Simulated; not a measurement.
# Si2O2: results and run times by method

Si2O2 has 4 atoms, and is taken here as neutral and with spin multiplicity 1. A run at the CCSD(T)/def2-TZVPP level (146 basis functions) finished in 8.0 s, on 4 threads of an Arm Neoverse V1, building on an earlier run. Every run below took under ten seconds.

Neighbour distances: Si–Si 2.33 Å, Si–O 1.88 Å, O–O 1.47 Å. Single points, computed with an electronic-structure code. Settings: no search from other starts; started from an earlier run. Each one ran with 4 threads of an Arm Neoverse V1.
- BLYP-D4 (def2-TZVP, 136 functions): 0.80 s; energy −729.40820 hartree, HOMO–LUMO gap 1.40 eV
- PBE-D4 (def2-TZVP, 136 functions; also forces): 0.95 s; energy −728.97150 hartree, HOMO–LUMO gap 1.45 eV, dipole 0.90 D
- r²SCAN-D4 (def2-TZVP, 136 functions): 1.9 s; energy −729.26951 hartree, HOMO–LUMO gap 1.79 eV
- HF (def2-TZVP, 136 functions): 0.50 s; energy −727.51916 hartree, HOMO–LUMO gap 8.45 eV
- PBE0-D4 (def2-TZVP, 136 functions): 0.90 s; energy −728.99652 hartree, HOMO–LUMO gap 3.35 eV
- CCSD(T) (def2-TZVPP, 146 functions; 12 frozen orbitals): 8.0 s; energy −728.24814 hartree, correlation energy −0.72858 hartree

No ratio to PBE-D4/def2-TZVP is drawn for r²SCAN-D4/def2-TZVP, PBE0-D4/def2-TZVP or CCSD(T)/def2-TZVPP, since the runs differ in settings.

The CCSD(T)/def2-TZVPP run was launched with `dft run in.yaml --threads 4 --pin off --events-out ev --progress --plain --max-ram 3916MiB`.

Each time is the wall time of a single run on a host shared with other jobs, which makes it rough. The times of the program are those of a development build of December 2026. Results belong to these settings; their convergence is not shown here.
